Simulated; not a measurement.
# Timings for BAsH: PBE, CCSDTQ and more

BAsH has 3 atoms, and is taken here with a charge of +1 and with spin multiplicity 3, which need not be its ground state. A run at the CCSDTQ/cc-pVDZ level (46 basis functions) took 55 s, on one NVIDIA H100 GPU and 2 threads of an AMD EPYC 7R13 (Zen 3). Every run below took under a minute.

Neighbour distances: B–As 1.98 Å, As–H 1.55 Å. Single points, run with an electronic-structure code. Settings: cc-pVDZ (46 functions); unrestricted.

| Method | Energy (hartree) | Correlation energy (hartree) | Wall time | Hardware | Notes |
| --- | --- | --- | --- | --- | --- |
| PBE | −2260.45151 | – | 0.82 s | 1 thread, AMD EPYC 7R13 (Zen 3) |  |
| revPBE | −2260.65412 | – | 0.83 s | 1 thread, AMD EPYC 7R13 (Zen 3) |  |
| r²SCAN | −2260.80264 | – | 1.8 s | 1 thread, AMD EPYC 7R13 (Zen 3) |  |
| HF | −2259.02957 | – | 0.52 s | 1 thread, AMD EPYC 7R13 (Zen 3) |  |
| B3LYP | −2260.87383 | – | 1.1 s | 1 thread, AMD EPYC 7R13 (Zen 3) |  |
| PBE0 | −2260.51948 | – | 1.2 s | 1 thread, AMD EPYC 7R13 (Zen 3) |  |
| ωB97M-V | −2260.68864 | – | 4.3 s | 1 thread, AMD EPYC 7R13 (Zen 3) |  |
| B2PLYP | −2260.38039 | – | 1.4 s | 1 thread, AMD EPYC 7R13 (Zen 3) | 15 frozen orbitals |
| RPA@PBE | −2259.27351 | −0.27105 | 1.0 s | 1 thread, AMD EPYC 7R13 (Zen 3) | 15 frozen orbitals |
| CCSD(T) | −2259.19109 | −0.16152 | 1.8 s | 1 thread, AMD EPYC 7R13 (Zen 3) | 15 frozen orbitals |
| CCSDT(Q) | −2259.19321 | −0.16363 | 8.0 s | 1 thread, AMD EPYC 7R13 (Zen 3) | 15 frozen orbitals |
| CCSDTQ | −2259.19315 | −0.16358 | 55 s | 1 × NVIDIA H100 + 2 threads, AMD EPYC 7R13 (Zen 3) | 15 frozen orbitals |

No ratio to PBE is drawn for the higher levels, because of different hardware or searches for a lower state. CCSDTQ lies 2.06 millihartree below CCSD(T).

The CCSDTQ run was launched with `dft run in.yaml --threads 2 --pin off --events-out ev --progress --plain --max-ram 16896MiB --backend cuda --devices 0, --max-vram 18GiB`.

Times are wall-clock times, each measured once on a shared host, where other jobs can slow it. Other jobs may have used the GPU too. The program was a development build of December 2026, and later builds may differ in speed. Unless noted, its times include a search for a lower state from other starts. The results hold for the settings shown, and need not be converged.
